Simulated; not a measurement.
# CH2BF2 at 2 levels of theory: results, times and hardware

CH2BF2 (SMILES FB[CH+]F) has 6 atoms, and is taken here with a charge of +1 and with spin multiplicity 1. A run at the r²SCAN-D4/def2-SVP level (66 basis functions) finished in 3.0 s, on 1 thread of an AMD EPYC (Zen 3). Every run below took under ten seconds.

Neighbour distances include: C–F 1.26 Å, B–F 1.26 Å, B–C 1.54 Å, C–H 1.11 Å. Single points, run with an electronic-structure code. Hardware for each run: 1 thread of an AMD EPYC (Zen 3).
- r²SCAN-D4 (def2-SVP, 66 functions; no search from other starts): 3.0 s; energy −263.15698 hartree
- HF (STO-3G, 22 functions): 0.43 s; energy −258.76684 hartree

No ratio is drawn from the two times, since the runs differ in settings.

The r²SCAN-D4/def2-SVP run was launched with `dft run input.yaml --threads 1 --pin off --max-ram 2610MiB --events-out events.jsonl --progress --plain --runs-dir runs`.

Each time is the wall time of a single run on a host shared with other jobs, which makes it rough. The times of the program are those of a development build of December 2026. Unless noted, its times include a search for a lower state from other starts. Results belong to these settings; their convergence is not shown here.
